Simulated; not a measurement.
# CH3AlSi: results and run times by method

CH3AlSi (SMILES C#[Si][AlH2]) has 6 atoms, and is taken here as neutral and with spin multiplicity 1. A geometry optimisation at the PBE0-D4/def2-TZVP level (123 basis functions) took 68 s, on 2 threads of an Arm Neoverse V1. Every run below took under five minutes.

Neighbour distances: Al–Si 2.38 Å, Si–C 1.70 Å, Al–H 1.58 Å, C–H 1.07 Å. Single points, run with an electronic-structure code. Each one ran with 2 threads of an AMD EPYC (Zen 3).

| Method | Basis | Energy (hartree) | Wall time | Notes |
| --- | --- | --- | --- | --- |
| r²SCAN-D4 | def2-SVP (65 functions) | −571.39379 | 3.3 s | no search from other starts |
| HF | STO-3G (26 functions) | −563.51304 | 0.76 s |  |

No ratio is drawn from the two times, since the runs differ in settings.

Neighbour distances at the start: Al–Si 2.38 Å, Si–C 1.70 Å, Al–H 1.58 Å, C–H 1.07 Å. Geometry optimisation, computed with an electronic-structure code. Settings: def2-TZVP (123 functions). PBE0-D4 took 68 s on 2 threads of an Arm Neoverse V1. Result: energy −571.49723 hartree, dipole 0.72 D.

The PBE0-D4/def2-TZVP run was launched with `dft run in.yaml --threads 2 --pin off --events-out ev --progress --plain --max-ram 4352MiB`.

Times are wall-clock times, each measured once on a shared host, where other jobs can slow it. The program was a development build of December 2026, and later builds may differ in speed. Unless noted, its times include a search for a lower state from other starts. The results hold for the settings shown, and need not be converged.
